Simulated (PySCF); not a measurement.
# CuHS at 2 levels of theory: results, times and hardware

The system is CuHS in a periodic box. A run at the G₀W₀@PBE0 level (3 atoms, 1×1×1 k mesh) needed 27 s in PySCF, on 2 threads of an Intel Xeon at 2.7 GHz, building on an earlier run. Every run below took under a minute.

Cell: 3 atoms, edges of 12.000, 11.000 and 11.000 Å, angles of 90°. Single points, run with PySCF 2.14.0. Settings: Gaussian basis 6-31g* (all-electron); a 1×1×1 k mesh; no spin polarisation; integrals read from an earlier run. Hardware for each run: 2 threads of an Intel Xeon at 2.7 GHz.
- RPA@PBE (10 frozen bands; time includes a second solve with a finite-size correction): 27 s; correlation energy −5.965 eV/atom
- G₀W₀@PBE0 (10 frozen bands): 27 s; gap 6.39 eV

No cost ratio is given, because of a start from an earlier run. The 6.39 eV of G₀W₀@PBE0 is a quasiparticle gap; its starting point has 3.56 eV.

The G₀W₀@PBE0 run was launched with `OMP_NUM_THREADS=2 python -u run.py > log`.

Times are wall-clock times, each measured once on a shared host, where other jobs can slow it. Gaps lie between the cell's highest filled and lowest empty level on the k mesh. The results hold for the settings shown, and need not be converged.
